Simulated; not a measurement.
What PBE and CCSD(T) cost for C2H5Cl2HfN

C2H5Cl2HfN has 11 atoms, and is taken here as neutral and with spin multiplicity 1. A run at the CCSD(T)/def2-TZVPP level (303 basis functions) needed 15 s, on one NVIDIA H100 GPU and 4 threads of an AMD EPYC 7R13 (Zen 3). Every run below took under a minute.

Neighbour distances include: Hf–Cl 2.37 Å, Hf–N 1.93 Å, Hf–C 2.13 Å, C–N 1.43 to 1.48 Å. Single points, run with an electronic-structure code. Settings: core potential.

Method     Basis                       Energy (hartree)  Correlation energy (hartree)  HOMO–LUMO gap (eV)  Wall time  Hardware                                            Notes
LDA        def2-TZVPP (303 functions)  −1098.35749       –                             –                   2.4 s      4 threads, AMD EPYC 7R13 (Zen 3)
PBE-D4     def2-TZVPP (303 functions)  −1102.11038       –                             –                   3.6 s      4 threads, AMD EPYC 7R13 (Zen 3)
B97M-V     def2-TZVPP (303 functions)  −1102.39442       –                             –                   12 s       4 threads, AMD EPYC 7R13 (Zen 3)
r²SCAN-D4  def2-TZVPP (303 functions)  −1102.51823       –                             –                   6.0 s      4 threads, AMD EPYC 7R13 (Zen 3)
B3LYP-D4   def2-TZVPP (303 functions)  −1102.69397       –                             –                   4.8 s      4 threads, AMD EPYC 7R13 (Zen 3)
PBE0-D4    def2-TZVPP (303 functions)  −1102.16284       –                             4.68                6.5 s      4 threads, AMD EPYC 7R13 (Zen 3)
ωB97M-V    def2-TZVPP (303 functions)  −1102.44288       –                             –                   13 s       4 threads, AMD EPYC 7R13 (Zen 3)
PBE-QIDH   def2-TZVPP (303 functions)  −1101.89080       –                             –                   9.0 s      4 threads, AMD EPYC 7R13 (Zen 3)                    13 frozen orbitals
MP2        def2-QZVPP (542 functions)  −1101.21402       −1.37212                      –                   9.0 s      1 × NVIDIA H100 + 4 threads, AMD EPYC 7R13 (Zen 3)  13 frozen orbitals
RPA@PBE    def2-TZVPP (303 functions)  −1101.70488       −1.97461                      –                   8.5 s      4 threads, AMD EPYC 7R13 (Zen 3)                    13 frozen orbitals
CCSD(T)    def2-TZVPP (303 functions)  −1101.15962       −1.34988                      –                   15 s       1 × NVIDIA H100 + 4 threads, AMD EPYC 7R13 (Zen 3)  13 frozen orbitals

On like hardware and at like settings, ωB97M-V/def2-TZVPP took about 3.5 times as long as PBE-D4/def2-TZVPP, PBE-QIDH/def2-TZVPP about 2.5 times and RPA@PBE/def2-TZVPP about 2.4 times. No ratio to PBE-D4/def2-TZVPP is drawn for MP2/def2-QZVPP or CCSD(T)/def2-TZVPP, since the runs differ in hardware or settings.

Neighbour distances at the start include: Hf–Cl 2.39 Å, Hf–N 1.96 Å, Hf–C 2.19 Å, C–N 1.43 to 1.44 Å. Geometry optimisation, run with an electronic-structure code. Settings: def2-TZVP (237 functions); core potential. PBE0-D4 took 16 s on one NVIDIA H100 GPU and 4 threads of an AMD EPYC 7R13 (Zen 3). Result: energy −1102.15824 hartree, dipole 1.72 D.

The CCSD(T)/def2-TZVPP run was launched with:
    dft run in.yaml --threads 4 --pin off --events-out ev --progress --plain --max-ram 66560MiB --backend cuda --devices 0, --max-vram 37GiB

Times are wall-clock times, each measured once on a host shared with other jobs, which makes it rough. Other jobs may have used the GPU too. The program was a development build of December 2026, and later builds may differ in speed. Unless noted, its times include a search for a lower state from other starts. Results belong to these settings; their convergence is not shown here.
